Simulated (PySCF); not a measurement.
# The cost of calculations on LuB3H12

LuB3H12 has 16 atoms, and is taken here as neutral and with spin multiplicity 1. A run at the PBE0 level (135 basis functions) took 5.5 s in PySCF, on 4 threads of an Arm Neoverse V2, building on an earlier run. Every run below took under ten seconds.

Neighbour distances: Lu–B 2.39 Å, Lu–H 2.21 to 2.26 Å, B–H 1.21 to 1.27 Å. Single points with forces, computed with PySCF 2.14.0. Settings: Lu lcecp-1-SVP with ECP60, B def2-SVP, H def2-SVP (135 functions); density fitting; 14 f electrons in the core, outside the multiplicity; started from an earlier run. Each run used 4 threads of an Arm Neoverse V2.

| Method | Energy (hartree) | HOMO–LUMO gap (eV) | Wall time |
| --- | --- | --- | --- |
| PBE | −121.57906 | 4.75 | 5.6 s |
| r²SCAN | −121.70150 | 5.37 | 9.0 s |
| CAM-B3LYP | −121.64127 | 9.13 | 7.0 s |
| PBE0 | −121.61351 | 6.89 | 5.5 s |

No ratio to PBE is drawn for r²SCAN, CAM-B3LYP or PBE0, because of a start from an earlier run.

The PBE0 run was launched with `OMP_NUM_THREADS=4 python run.py`.

Times are wall-clock times, each measured once on a shared host, where other jobs can slow it. The results hold for the settings shown, and need not be converged.
